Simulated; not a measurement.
# C6H10O at 3 levels of theory: results, times and hardware

C6H10O (SMILES CC1CC=C(O)C1) has 17 atoms, and is taken here as neutral and with spin multiplicity 1. A run at the CCSD(T)/def2-SVP level (148 basis functions) took 66 s, on 2 threads of an Arm Neoverse V2.

Neighbour distances: C–O 1.35 Å, C–C 1.34 to 1.55 Å, O–H 0.96 Å, C–H 1.09 to 1.11 Å. Single points, computed with an electronic-structure code. Each one ran with 2 threads of an Arm Neoverse V2.

| Method | Basis | Energy (hartree) | Correlation energy (hartree) | Wall time | Notes |
| --- | --- | --- | --- | --- | --- |
| MP2 | def2-TZVPP (357 functions) | −309.23593 | −1.24317 | 19 s | 7 frozen orbitals |
| CCSD(T) | def2-SVP (148 functions) | −308.76274 | −1.11459 | 66 s | 7 frozen orbitals |

No cost ratio is given, since the runs differ in settings.

Another geometry was used too. Neighbour distances: C–O 1.36 Å, C–C 1.33 to 1.54 Å, O–H 0.96 Å, C–H 1.08 to 1.09 Å. Single point, computed with an electronic-structure code. Settings: def2-SVP (148 functions); no search from other starts. r²SCAN-D4 took 4.2 s on 2 threads of an Arm Neoverse V2. Result: energy −309.45652 hartree, HOMO–LUMO gap 5.75 eV.

The CCSD(T)/def2-SVP run was launched with `dft run input.yaml --threads 2 --pin off --max-ram 5220MiB --events-out events.jsonl --progress --plain --runs-dir runs`.

Times are wall-clock times, each measured once on a shared host, where other jobs can slow it. The program was a development build of December 2026, and later builds may differ in speed. Unless noted, its times include a search for a lower state from other starts. The results hold for the settings shown, and need not be converged.
